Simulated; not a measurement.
What r²SCAN and CCSD(T) cost for GeSi2NH9S

GeSi2NH9S (SMILES S[SiH2]N[SiH2][GeH3]) has 14 atoms, and is taken here as neutral and with spin multiplicity 1. A run at the CCSD(T)/def2-SVP level (145 basis functions) needed 71 s, on 2 threads of an Intel Xeon at 2.5 GHz (Skylake/Cascade Lake). Every run below took under five minutes.

Neighbour distances include: Ge–Si 2.40 Å, Si–S 2.17 Å, Si–N 1.74 to 1.76 Å, Ge–H 1.54 to 1.55 Å. Single points, run with an electronic-structure code. Each run used 2 threads of an Intel Xeon at 2.5 GHz (Skylake/Cascade Lake).

Method   Basis                       Energy (hartree)  Correlation energy (hartree)  Wall time  Notes
MP2      def2-TZVPP (331 functions)  −3111.49938       −0.90226                      45 s       25 frozen orbitals
CCSD(T)  def2-SVP (145 functions)    −3110.74047       −0.82485                      71 s       25 frozen orbitals

No cost ratio is given, since the runs differ in settings.

Another geometry was used too. Neighbour distances include: Ge–Si 2.33 Å, Si–S 2.14 Å, Si–N 1.73 to 1.74 Å, Ge–H 1.50 Å. Single point, computed with an electronic-structure code. Settings: def2-SVP (145 functions); no search from other starts. r²SCAN-D4 took 9.0 s on 2 threads of an Intel Xeon at 2.5 GHz (Skylake/Cascade Lake). Result: energy −3113.68013 hartree, HOMO–LUMO gap 5.78 eV.

The CCSD(T)/def2-SVP run was launched with:
    dft run input.yaml --threads 2 --pin off --max-ram 5220MiB --events-out events.jsonl --progress --plain --runs-dir runs

Each time is the wall time of a single run on a host shared with other jobs, which makes it rough. The times of the program are those of a development build of December 2026. Unless noted, its times include a search for a lower state from other starts. The results hold for the settings shown, and need not be converged.
